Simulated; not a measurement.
# Timings for Ga3AlAs4: PBE, HSE06 and more

The system is a crystal of composition Ga3AlAs4. A run at the HSE06 level (8 atoms, 4×2×4 k mesh) needed 6.5 min, on 4 threads of an Intel Xeon at 2.5 GHz (Skylake/Cascade Lake). Every run below took under ten minutes.

Cell: 8 atoms, space group Pmm2, edges of 4.013, 8.021 and 5.664 Å, angles of 90°, 22.79 Å³ per atom. Single points with forces, stress and bands on a path, computed with an electronic-structure code. Settings: no spin polarisation. Each run used 4 threads of an Intel Xeon at 2.5 GHz (Skylake/Cascade Lake).

| Method | Basis | k mesh | Gap (eV) | Pressure (GPa) | Largest force (eV/Å) | Wall time | Notes |
| --- | --- | --- | --- | --- | --- | --- | --- |
| PBE | PAW, 420 eV | 6×4×4 | 0.81 | 2.5 | 0.056 | 42 s | also fields on a grid |
| r²SCAN | PAW, 500 eV | 6×4×4 | 1.31 | 0.0 | 0.003 | 40 s | also fields on a grid |
| HSE06 | PAW, 420 eV | 4×2×4 | 1.69 | 0.6 | 0.026 | 6.5 min |  |
| PBE0 | PAW, 420 eV | 4×2×4 | 2.29 | 0.4 | 0.017 | 7.2 min | also fields on a grid |

No ratio to PBE is drawn for r²SCAN, HSE06 or PBE0, since the runs differ in settings.

Starting cell: 8 atoms, space group Pmm2, edges of 4.063, 8.122 and 5.733 Å, angles of 90°, 23.65 Å³ per atom. Relaxation of cell and atoms, run with an electronic-structure code. Further output: fields on a grid. Settings: plane waves to 500 eV with PAW; a 6×4×4 k mesh; no spin polarisation. r²SCAN took 2.1 min on 4 threads of an Intel Xeon at 2.5 GHz (Skylake/Cascade Lake). Result: relaxed volume 22.79 Å³/atom, gap 1.31 eV.

The HSE06 run was launched with `dft run input.yaml --threads 4 --pin off --max-ram 6451MiB --backend cpu --events-out ev --progress --plain --runs-dir out`.

Each time is the wall time of a single run on a host shared with other jobs, which makes it rough. The times of the program are those of a development build of December 2026. Gaps are read on the k mesh, which can miss the band edges. The results hold for the settings shown, and need not be converged.
